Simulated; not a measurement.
# Pd3S2: results and run times by method

Pd3S2 has 5 atoms, and is taken here as neutral and with spin multiplicity 1. A run at the CCSD(T)/def2-SVP level (129 basis functions) needed 2.3 min, on 4 threads of an Arm Neoverse V2, building on an earlier run. Every run below took under five minutes.

Neighbour distances: Pd–Pd 2.58 to 2.87 Å, Pd–S 2.19 to 2.22 Å. Single points, computed with an electronic-structure code. Settings: no search from other starts; core potential; started from an earlier run. Each one ran with 4 threads of an Arm Neoverse V2.

| Method | Basis | Energy (hartree) | Correlation energy (hartree) | HOMO–LUMO gap (eV) | Dipole (D) | Wall time | Notes |
| --- | --- | --- | --- | --- | --- | --- | --- |
| PBE-D4 | def2-TZVP (194 functions) | −1180.00250 | – | 0.30 | 3.56 | 4.0 s | also forces |
| revPBE-D4 | def2-TZVP (194 functions) | −1180.32283 | – | 0.28 | – | 3.2 s |  |
| r²SCAN-D4 | def2-TZVP (194 functions) | −1180.33204 | – | 0.34 | – | 10 s |  |
| B3LYP-D4 | def2-TZVP (194 functions) | −1180.39033 | – | 1.39 | – | 8.0 s |  |
| PBE0-D4 | def2-TZVP (194 functions) | −1179.90048 | – | 1.64 | – | 19 s |  |
| PBE-QIDH | def2-TZVP (194 functions) | −1179.31208 | – | – | – | 18 s | 10 frozen orbitals |
| MP2 | def2-TZVP (194 functions) | −1178.07755 | −1.93741 | – | – | 28 s | 10 frozen orbitals |
| CCSD(T) | def2-SVP (129 functions) | −1177.22966 | −1.46123 | – | – | 2.3 min | 10 frozen orbitals |

No ratio to PBE-D4/def2-TZVP is drawn for the higher levels, since the runs differ in settings.

The CCSD(T)/def2-SVP run was launched with `dft run in.yaml --threads 4 --pin off --events-out ev --progress --plain --max-ram 4787MiB`.

Times are wall-clock times, each measured once on a host shared with other jobs, which makes it rough. The times of the program are those of a development build of December 2026. Results belong to these settings; their convergence is not shown here.
